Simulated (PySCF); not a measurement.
# What ωB97X and PBE0 cost for C5H9FN2

C5H9FN2 (SMILES CN1C=[N+](C)C(F)[CH-]1) has 17 atoms, and is taken here as neutral and with spin multiplicity 1. An NMR calculation at the PBE0/pcSseg-1 level (181 basis functions) finished in 21 s in PySCF, on 1 thread of an Arm Neoverse V2.

Neighbour distances: C–F 1.48 Å, C–N 1.32 to 1.44 Å, C–C 1.45 Å, C–H 1.09 to 1.10 Å. NMR calculation, computed with PySCF 2.14.0 (with in-house routines). Settings: pcSseg-1 (181 functions); density fitting. PBE0 took 21 s on 1 thread of an Arm Neoverse V2. Result: mean C shielding 110.3 ppm, mean H shielding 27.23 ppm, HOMO–LUMO gap 4.59 eV.

The geometry is the same as above. Single point, run with PySCF 2.14.0 (with in-house routines). Settings: def2-SVPD (235 functions); density fitting. ωB97X-D3(BJ) took 20 s on 1 thread of an Arm Neoverse V2. Result: energy −405.09989 hartree, HOMO–LUMO gap 8.66 eV, dipole 4.24 D.

Each time is the wall time of a single run on a host shared with other jobs, which makes it rough. Results belong to these settings; their convergence is not shown here.
